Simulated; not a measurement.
# The cost of calculations on Si62N

The system is a supercell of composition Si62N. A run at the HSE06 level (63 atoms, 1×1×1 shifted k mesh) finished in 71 s, on one NVIDIA H100 GPU and 4 threads of an AMD EPYC 7R13 (Zen 3). Every run below took under five minutes.

Cell: 63 atoms, edges of 10.866 Å, angles of 90°, 20.36 Å³ per atom. Single points with forces, populations and analysis of states, computed with an electronic-structure code. Settings: a 1×1×1 shifted k mesh; spin-polarised; symmetry off.
- PBE (plane waves to 420 eV with PAW): 21 s on one NVIDIA H100 GPU and 2 threads of an AMD EPYC 7R13 (Zen 3); gap 0.13 eV, largest force 0.143 eV/Å, net moment 1.00 μB
- r²SCAN (plane waves to 500 eV with PAW): 35 s on one NVIDIA H100 GPU and 2 threads of an AMD EPYC 7R13 (Zen 3); gap 0.23 eV, largest force 0.190 eV/Å, net moment 1.00 μB
- HSE06 (plane waves to 420 eV with PAW): 71 s on one NVIDIA H100 GPU and 4 threads of an AMD EPYC 7R13 (Zen 3); gap 0.48 eV, largest force 0.177 eV/Å, net moment 1.00 μB

No ratio to PBE is drawn for r²SCAN or HSE06, since the runs differ in hardware or settings. The gap is 0.35 eV wider with HSE06 than with PBE. At one k point in this cell, the results of HSE06 may be off.

The HSE06 run was launched with `dft run in.yaml --threads 4 --pin off --max-ram 42750MiB --runs-dir r --events-out ev --progress --plain --backend cuda --devices 0, --max-vram 37GiB`.

Each time is the wall time of a single run on a shared host, where other jobs can slow it. Other jobs may have used the GPU too. The times of the program are those of a development build of December 2026. With spin, its times can include a search for a lower state. Gaps lie between the cell's highest filled and lowest empty level on the k mesh. The results hold for the settings shown, and need not be converged.
